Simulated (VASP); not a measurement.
# How long does r²SCAN take for Na27Cl26F?

The system is a supercell of composition Na27Cl26F. A run at the r²SCAN level (54 atoms, 2×2×2 k mesh) finished in 10 min in VASP, on one NVIDIA H100 GPU and 4 MPI ranks on an AMD EPYC 7R13 (Zen 3).

Cell: 54 atoms, edges of 8.580 Å, angles of 90°, 11.70 Å³ per atom. Single points with forces and stress, run with VASP 6.6.1. Settings: a 2×2×2 k mesh; no spin polarisation.
- PBE (plane waves to 520 eV with PAW (Cl, F, Na_pv)): 14 min with 1 MPI rank on an AMD EPYC (Zen 5); gap 4.52 eV, pressure 62.3 GPa, largest force 0.039 eV/Å
- r²SCAN (plane waves to 580 eV with PAW (Cl, F, Na_pv); also field gradients): 10 min on one NVIDIA H100 GPU and 4 MPI ranks on an AMD EPYC 7R13 (Zen 3); gap 5.18 eV, pressure 60.3 GPa, largest force 0.028 eV/Å

No ratio is drawn from the two times, since the runs differ in hardware and settings. The time of r²SCAN includes a first step with PBE, which took 4.6 min.

Each step of the r²SCAN run was launched with `mpirun -np 4 vasp_std > vasp.out`.

Times are wall-clock times, each measured once on a shared host, where other jobs can slow it. Other jobs may have used the GPU too. Gaps lie between the cell's highest filled and lowest empty level on the k mesh. The results hold for the settings shown, and need not be converged.
